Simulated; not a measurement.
# How long does r²SCAN take for ZrBr?

The system is a crystal of composition ZrBr. A relaxation of cell and atoms at the r²SCAN level (4 atoms, 18×18×6 k mesh) took 5.3 min, on 1 thread of an Arm Neoverse V2. Every run below took under ten minutes.

Starting cell: 4 atoms, space group P-3m1, edges of 3.454, 3.454 and 9.989 Å, angles of 90°, 90° and 120°, 25.81 Å³ per atom. Relaxations of cell and atoms, computed with an electronic-structure code. Settings: an 18×18×6 k mesh; no spin polarisation.
- PBE (plane waves to 420 eV with PAW): 1.8 min on 1 thread of an Intel Xeon 6975P-C (Granite Rapids); relaxed volume 27.61 Å³/atom, no gap
- r²SCAN (plane waves to 500 eV with PAW): 5.3 min on 1 thread of an Arm Neoverse V2; relaxed volume 25.66 Å³/atom, no gap

No ratio is drawn from the two times, since the runs differ in hardware and settings.

The r²SCAN run was launched with `dft run input.yaml --threads 1 --pin off --max-ram 3072MiB --backend cpu --events-out ev --progress --plain --runs-dir out`.

Each time is the wall time of a single run on a shared host, where other jobs can slow it. The program was a development build of December 2026, and later builds may differ in speed. The results hold for the settings shown, and need not be converged.
